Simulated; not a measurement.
C6H16N2O2W at 3 levels of theory: results, times and hardware

C6H16N2O2W has 27 atoms, and is taken here as neutral and with spin multiplicity 3, which need not be its ground state. A run at the PBE0-D4/def2-TZVP level (446 basis functions) needed 55 s, on 4 threads of an AMD EPYC 7B13 (Zen 3).

Neighbour distances include: W–O 1.90 Å, W–N 1.77 Å, C–O 1.43 Å, C–C 1.53 Å. Single points, computed with an electronic-structure code. Settings: def2-TZVP (446 functions); unrestricted; no search from other starts; core potential. Each one ran with 4 threads of an AMD EPYC 7B13 (Zen 3).

Method     Energy (hartree)  Wall time  Notes
PBE-D4     −564.97248        19 s       started from an earlier run
r²SCAN-D4  −565.28519        31 s       started from an earlier run
PBE0-D4    −564.93712        55 s

No ratio to PBE-D4 is drawn for r²SCAN-D4 or PBE0-D4, because of different settings or a start from an earlier run.

The PBE0-D4 run was launched with:
    dft run in.yaml --threads 4 --pin off --events-out ev --progress --plain --max-ram 6963MiB

Times are wall-clock times, each measured once on a shared host, where other jobs can slow it. The times of the program are those of a development build of December 2026. The results hold for the settings shown, and need not be converged.
